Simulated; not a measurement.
# Timings for AlH5O2: PBE and PBE0

AlH5O2 has 8 atoms, and is taken here as neutral and with spin multiplicity 1. A geometry optimisation at the PBE0-D4/def2-SVP level (71 basis functions) finished in 16 s, on 1 thread of an Arm Neoverse V2. Every run below took under a minute.

Neighbour distances at the start: Al–O 1.70 to 1.75 Å, Al–H 1.57 Å, O–H 0.96 Å, H–H 0.72 Å. No bond of normal length joins AlH3O2 and H2, which come within 2.22 Å. Geometry optimisation, run with an electronic-structure code. Settings: def2-SVP (71 functions). PBE0-D4 took 16 s on 1 thread of an Arm Neoverse V2. Result: energy −395.47662 hartree, dipole 1.51 D.

Neighbour distances at the start: Al–O 1.72 to 1.76 Å, Al–H 1.58 Å, O–H 0.97 Å, H–H 0.72 Å. No bond of normal length joins AlH3O2 and H2, which come within 2.21 Å. Geometry optimisation, computed with an electronic-structure code. Settings: def2-SVP (71 functions). PBE-D4 took 5.0 s on 1 thread of an AMD EPYC 9R45 (Zen 5). Result: energy −395.44809 hartree, dipole 2.84 D.

The PBE0-D4 run was launched with `dft run input.yaml --threads 1 --pin off --max-ram 2048MiB --backend cpu --events-out ev --progress --plain --runs-dir out`.

Each time is the wall time of a single run on a host shared with other jobs, which makes it rough. The program was a development build of December 2026, and later builds may differ in speed. Unless noted, its times include a search for a lower state from other starts. The results hold for the settings shown, and need not be converged.
